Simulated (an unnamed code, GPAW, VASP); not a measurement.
MgS at 13 levels of theory: results, times and hardware

The system is a crystal of composition MgS. A run at the G₀W₀+BSE@PBE level (2 atoms, 8×8×8 k mesh) needed 25 min in VASP, with 4 MPI ranks on an Intel Xeon Platinum 8259CL (Cascade Lake).

Cell: 2 atoms, space group Fm-3m, edges of 3.679 Å, angles of 60°, 17.61 Å³ per atom. Single points, computed with VASP 6.6.1. Settings: no spin polarisation.

Method        Basis                      k mesh  Gap (eV)  Lowest direct exciton (eV)  Pressure (GPa)  Correlation energy (eV/atom)  Wall time  Hardware                                                      Notes
LDA           PAW (Mg, S), 520 eV        6×6×6   2.56      –                           −3.8            –                             15 s       1 MPI rank, AMD EPYC 7R13 (Zen 3)
PBEsol        PAW (Mg, S), 520 eV        6×6×6   2.70      –                           −1.1            –                             13 s       1 MPI rank, AMD EPYC 7R13 (Zen 3)
r²SCAN        PAW (Mg, S), 520 eV        6×6×6   3.43      –                           −0.4            –                             31 s       1 MPI rank, AMD EPYC 7R13 (Zen 3)
HF            PAW (Mg, S), 520 eV        6×6×6   10.16     –                           3.5             –                             15 min     1 MPI rank, Intel Xeon Platinum 8124M (Skylake/Cascade Lake)
B3LYP         PAW (Mg, S), 520 eV        5×5×5   4.65      –                           1.7             –                             9.9 min    1 MPI rank, AMD EPYC 7R43 (Zen 3)
HSE06         PAW (Mg, S), 520 eV        6×6×6   3.75      –                           −0.7            –                             14 min     1 MPI rank, AMD EPYC 7R13 (Zen 3)
HSE06         PAW (Mg, S), 520 eV        6×6×6   3.75      –                           −0.7            –                             8.7 min    1 × NVIDIA H100 + 1 MPI rank, AMD EPYC 7R13 (Zen 3)           also fields on a grid
PBE0          PAW (Mg, S), 520 eV        6×6×6   4.49      –                           −0.7            –                             40 min     1 MPI rank, Intel Xeon Platinum 8259CL (Cascade Lake)
RPA@PBE       PAW (Mg_GW, S_GW), 300 eV  3×3×3   –         –                           –               −5.933                        15 s       4 MPI ranks, Intel Xeon Platinum 8488C (Sapphire Rapids)      response to 200 eV, extrapolated; PRECFOCK = Fast
G₀W₀@PBE      PAW (Mg_GW, S_GW), 500 eV  6×6×6   4.37      –                           –               –                             10 min     1 MPI rank, Intel Xeon Platinum 8259CL (Cascade Lake)         197 bands; screening to 180 eV; PRECFOCK = Fast
G₀W₀@r²SCAN   PAW (Mg_GW, S_GW), 500 eV  6×6×6   4.53      –                           –               –                             5.1 min    1 MPI rank, AMD EPYC (Zen 5)                                  50 bands; screening to 150 eV; PRECFOCK = Fast
QSGW₀@PBE     PAW (Mg_GW, S_GW), 300 eV  4×4×4   4.60      –                           –               –                             2.4 min    4 MPI ranks, AMD EPYC 9R45 (Zen 5)                            164 bands; screening to 160 eV; 4 iterations; PRECFOCK = Fast
G₀W₀+BSE@PBE  PAW (Mg_GW, S_GW), 260 eV  8×8×8   4.31      4.85                        –               –                             25 min     4 MPI ranks, Intel Xeon Platinum 8259CL (Cascade Lake)        104 bands; screening to 160 eV; BSE over 4 filled and 8 empty bands; PRECFOCK = Fast in GW

No ratio to LDA is drawn for the higher levels, because of different hardware or settings or possibly different loads on the hosts. The gap is 1.19 eV wider with HSE06 (CPU) than with LDA. The 4.37 eV of G₀W₀@PBE is a quasiparticle gap; its starting point has 2.77 eV. The exciton of G₀W₀+BSE@PBE is to be compared with that run's direct quasiparticle gap of 5.18 eV. The times of r²SCAN, HF, B3LYP, HSE06 (CPU), HSE06 (GPU) and PBE0 include a first step with PBE, which took 4.8 s, 5.1 s, 11 s, 5.8 s, 13 s and 18 s. Of the 25 min for G₀W₀+BSE@PBE, the GW step itself took 5.5 min and the BSE step took 19 min. A busy host probably lengthened the run of PBEsol.

The starting cell is the same as above. Relaxations of cell and atoms, run with the unnamed code. Settings: no spin polarisation.

Method  Basis                         k mesh  Relaxed volume (Å³/atom)  Gap (eV)  Hardware                                            Notes
PBE     PAW, 420 eV                   8×8×8   17.88                     2.76      1 thread, Intel Xeon 6975P-C (Granite Rapids)
r²SCAN  PAW (an earlier set), 500 eV  8×8×8   17.63                     3.47      2 threads, Arm Neoverse N1
HF      PAW, 420 eV                   5×5×5   18.46                     10.66     2 threads, Arm Neoverse V2
HSE06   PAW, 420 eV                   5×5×5   17.54                     4.25      1 × NVIDIA H100 + 2 threads, AMD EPYC 7R13 (Zen 3)  also fields on a grid

No ratio to PBE is drawn for r²SCAN or HSE06, since the runs differ in hardware and settings.

The cell is the same as at the start above. Single points, computed with the unnamed code. Settings: a 6×6×6 k mesh; no spin polarisation.

Method    Basis                                Gap (eV)  Pressure (GPa)  Correlation energy (eV/atom)  Hardware                                            Notes
PBE       PAW, 420 eV                          2.79      1.2             –                             1 thread, Intel Xeon 6975P-C (Granite Rapids)       also forces and stress
RPA@PBE   norm-conserving potentials, 1143 eV  –         –               −11.189                       1 × NVIDIA H100 + 2 threads, AMD EPYC 7R13 (Zen 3)  response to 480 eV, extrapolated
G₀W₀@PBE  PAW, 420 eV                          4.33      –               –                             1 × NVIDIA H100 + 2 threads, AMD EPYC 7R13 (Zen 3)  479 empty bands; screening to 300 eV; contour deformation

No ratio to PBE is drawn for RPA@PBE or G₀W₀@PBE, since the runs differ in hardware and settings. The 4.33 eV of G₀W₀@PBE is a quasiparticle gap; its starting point has 2.79 eV.

The cell is the same as above. Single points, run with GPAW 26.7.0. Settings: no spin polarisation.

Method    Basis        k mesh  Gap (eV)  Hardware                         Notes
PBE       PAW, 650 eV  7×7×7   3.01      1 thread, Arm Neoverse V1        also stress
r²SCAN    PAW, 650 eV  7×7×7   3.70      1 thread, Arm Neoverse V1        also stress
B3LYP     PAW, 600 eV  4×4×4   4.23      1 thread, AMD EPYC 9R45 (Zen 5)
G₀W₀@PBE  PAW, 650 eV  4×4×4   4.24      1 thread, AMD EPYC 9R45 (Zen 5)  screening to 100 eV, extrapolated; plasmon pole

No ratio to PBE is drawn for r²SCAN, B3LYP or G₀W₀@PBE, because of different hardware or settings or possibly different loads on the hosts. From PBE to r²SCAN the gap goes from 3.01 to 3.70 eV. The 4.24 eV of G₀W₀@PBE is a quasiparticle gap; its starting point has 2.77 eV.

Each step of the G₀W₀+BSE@PBE run was launched with:
    mpirun -np 4 vasp_std > vasp.out

Times are wall-clock times, each measured once on a host shared with other jobs, which makes it rough. Other jobs may have used the GPU too. The unnamed code was a development build of December 2026. Gaps are read on the k mesh, which can miss the band edges. The results hold for the settings shown, and need not be converged.
